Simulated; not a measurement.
# Timings for LiAg6: PBE, RPA@PBE and more

LiAg6 has 7 atoms, and is taken here with a charge of +1 and with spin multiplicity 1. A run at the RPA@PBE/def2-TZVP level (254 basis functions) needed 29 s, on 4 threads of an Arm Neoverse V1, building on an earlier run. Every run below took under a minute.

Neighbour distances: Ag–Ag 2.65 to 2.77 Å, Li–Ag 2.67 to 2.84 Å. Single points, run with an electronic-structure code. Settings: def2-TZVP (254 functions); no search from other starts; core potential; started from an earlier run. Hardware for each run: 4 threads of an Arm Neoverse V1.

| Method | Energy (hartree) | Correlation energy (hartree) | HOMO–LUMO gap (eV) | Wall time | Notes |
| --- | --- | --- | --- | --- | --- |
| BLYP-D4 | −889.30942 | – | 1.71 | 8.5 s |  |
| PBE-D4 | −889.55086 | – | 1.78 | 8.0 s | also forces |
| r²SCAN-D4 | −889.77726 | – | 1.93 | 16 s |  |
| BHLYP-D4 | −888.87991 | – | 3.96 | 16 s |  |
| PBE0-D4 | −889.42134 | – | 2.94 | 15 s |  |
| r²SCAN0-D4 | −889.51743 | – | 3.04 | 23 s |  |
| MP2 | −887.08992 | −3.01276 | – | 16 s | no frozen orbitals |
| RPA@PBE | −887.82211 | −3.88121 | – | 29 s | no frozen orbitals |

No ratio to PBE-D4 is drawn for the higher levels, since the runs differ in settings.

The RPA@PBE run was launched with `dft run in.yaml --threads 4 --pin off --events-out ev --progress --plain --max-ram 4787MiB`.

Times are wall-clock times, each measured once on a shared host, where other jobs can slow it. The program was a development build of December 2026, and later builds may differ in speed. Results belong to these settings; their convergence is not shown here.
